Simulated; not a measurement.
# The cost of calculations on Si3H7SF

Si3H7SF (SMILES F[SiH2][SiH]([SiH3])S) has 12 atoms, and is taken here as neutral and with spin multiplicity 1. A run at the CCSD(T)/def2-SVP level (121 basis functions) needed 22 s, on 2 threads of an Intel Xeon at 2.5 GHz (Skylake/Cascade Lake). Every run below took under a minute.

Neighbour distances include: Si–S 2.17 Å, Si–Si 2.34 Å, Si–F 1.63 Å, S–H 1.35 Å. Single points, run with an electronic-structure code. Hardware for each run: 2 threads of an Intel Xeon at 2.5 GHz (Skylake/Cascade Lake).

| Method | Basis | Energy (hartree) | Correlation energy (hartree) | Wall time | Notes |
| --- | --- | --- | --- | --- | --- |
| MP2 | def2-TZVPP (297 functions) | −1368.82059 | −0.79942 | 24 s | 21 frozen orbitals |
| CCSD(T) | def2-SVP (121 functions) | −1368.14133 | −0.70327 | 22 s | 21 frozen orbitals |

No cost ratio is given, since the runs differ in settings.

Another geometry was used too. Neighbour distances include: Si–S 2.19 Å, Si–Si 2.32 to 2.33 Å, Si–F 1.62 Å, S–H 1.32 Å. Single point, computed with an electronic-structure code. Settings: def2-SVP (121 functions); no search from other starts. r²SCAN-D4 took 9.9 s on 2 threads of an Intel Xeon at 2.5 GHz (Skylake/Cascade Lake). Result: energy −1370.15972 hartree, HOMO–LUMO gap 4.35 eV.

The CCSD(T)/def2-SVP run was launched with `dft run input.yaml --threads 2 --pin off --max-ram 5220MiB --events-out events.jsonl --progress --plain --runs-dir runs`.

Times are wall-clock times, each measured once on a host shared with other jobs, which makes it rough. The program was a development build of December 2026, and later builds may differ in speed. Unless noted, its times include a search for a lower state from other starts. The results hold for the settings shown, and need not be converged.
